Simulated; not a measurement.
# Timings for In3Ga5N8: PBEsol, HSE06 and more

The system is a crystal of composition In3Ga5N8. A run at the HSE06 level (16 atoms, 4×2×2 k mesh) took 4.0 min, on 4 threads of an AMD EPYC (Zen 3). Every run below took under five minutes.

Cell: 16 atoms, space group Cm, edges of 5.363, 6.655 and 6.615 Å, angles of 119.8°, 90° and 90.1°, 12.80 Å³ per atom. Single points with bands on a path, run with an electronic-structure code. Settings: no spin polarisation. Each run used 4 threads of an AMD EPYC (Zen 3).
- PBEsol (plane waves to 420 eV with PAW; 4×2×2 mesh; also forces and stress): 10 s; gap 0.70 eV, pressure −0.1 GPa, largest force 0.027 eV/Å
- r²SCAN (plane waves to 500 eV with PAW; 6×6×6 mesh; also forces and stress): 2.4 min; gap 1.11 eV, pressure 0.5 GPa, largest force 0.072 eV/Å
- HSE06 (plane waves to 420 eV with PAW; 4×2×2 mesh): 4.0 min; gap 1.90 eV

No ratio to PBEsol is drawn for r²SCAN or HSE06, since the runs differ in settings. The gap is 1.20 eV wider with HSE06 than with PBEsol.

The HSE06 run was launched with `dft run input.yaml --threads 4 --pin off --max-ram 10240MiB --backend cpu --events-out ev --progress --plain --runs-dir out`.

Each time is the wall time of a single run on a shared host, where other jobs can slow it. The program was a development build of December 2026, and later builds may differ in speed. Gaps are read on the k mesh, which can miss the band edges. The results hold for the settings shown, and need not be converged.
